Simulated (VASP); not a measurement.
# Timings for Mo2N: PBE and r²SCAN

The system is a slab of composition Mo2N. A run at the r²SCAN-D3(BJ) level (3 atoms, 18×18×1 k mesh) took 34 min in VASP, with 1 MPI rank on an Intel Xeon.

Cell: 3 atoms, edges of 2.716, 2.758 and 30.000 Å, angles of 90°, 90° and 119.5°. Single points with forces and stress, computed with VASP 6.6.1. Settings: an 18×18×1 k mesh; no spin polarisation.
- PBE-D3(BJ) (plane waves to 520 eV with PAW (Mo_sv, N); also fields on a grid): 8.8 min with 1 MPI rank on an AMD EPYC (Zen 5); no gap, largest force 0.042 eV/Å
- r²SCAN-D3(BJ) (plane waves to 580 eV with PAW (Mo_sv, N)): 34 min with 1 MPI rank on an Intel Xeon; no gap, largest force 0.060 eV/Å

No ratio is drawn from the two times, since the runs differ in hardware and settings. The time of r²SCAN-D3(BJ) includes a first step with PBE, which took 9.8 min.

Each step of the r²SCAN-D3(BJ) run was launched with `mpirun -np 1 vasp_std > vasp.out`.

Each time is the wall time of a single run on a shared host, where other jobs can slow it. The results hold for the settings shown, and need not be converged.
